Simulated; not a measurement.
BNHOF at 2 levels of theory: results, times and hardware

BNHOF (SMILES F[B-]1=N[OH+]1) has 5 atoms, and is taken here as neutral and with spin multiplicity 1. A run at the r²SCAN-D4/def2-SVP level (61 basis functions) finished in 0.87 s, on 2 threads of an Arm Neoverse V1. Every run below took under ten seconds.

Neighbour distances include: N–O 1.55 Å, B–F 1.30 Å, B–O 1.56 Å, B–N 1.31 Å. Single points, computed with an electronic-structure code. Hardware for each run: 2 threads of an Arm Neoverse V1.

Method     Basis                    Energy (hartree)  Wall time  Notes
r²SCAN-D4  def2-SVP (61 functions)  −254.90280        0.87 s     no search from other starts
HF         STO-3G (21 functions)    −250.54388        0.08 s

No ratio is drawn from the two times, since the runs differ in settings.

The r²SCAN-D4/def2-SVP run was launched with:
    dft run input.yaml --threads 2 --pin off --max-ram 4350MiB --events-out events.jsonl --progress --plain --runs-dir runs

Times are wall-clock times, each measured once on a shared host, where other jobs can slow it. The program was a development build of December 2026, and later builds may differ in speed. Unless noted, its times include a search for a lower state from other starts. Results belong to these settings; their convergence is not shown here.
